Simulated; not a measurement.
# What MP2 and CCSD(T) cost for C3H9FHf

C3H9FHf has 14 atoms, and is taken here as neutral and with spin multiplicity 1. A run at the CCSD(T)/def2-SVP level (133 basis functions) finished in 49 s, on 2 threads of an Arm Neoverse V1.

Neighbour distances include: Hf–F 2.15 Å, Hf–C 2.21 Å, C–F 1.59 Å, C–C 1.49 Å. Single points, computed with an electronic-structure code. Settings: core potential. Each one ran with 2 threads of an Arm Neoverse V1.
- MP2 (def2-TZVPP, 306 functions; 4 frozen orbitals): 11 s; energy −266.89912 hartree, correlation energy −1.10014 hartree
- CCSD(T) (def2-SVP, 133 functions; 4 frozen orbitals): 49 s; energy −266.44928 hartree, correlation energy −0.92824 hartree

No cost ratio is given, since the runs differ in settings.

The CCSD(T)/def2-SVP run was launched with `dft run input.yaml --threads 2 --pin off --max-ram 6090MiB --events-out events.jsonl --progress --plain --runs-dir runs`.

Each time is the wall time of a single run on a shared host, where other jobs can slow it. The times of the program are those of a development build of December 2026. Unless noted, its times include a search for a lower state from other starts. The results hold for the settings shown, and need not be converged.
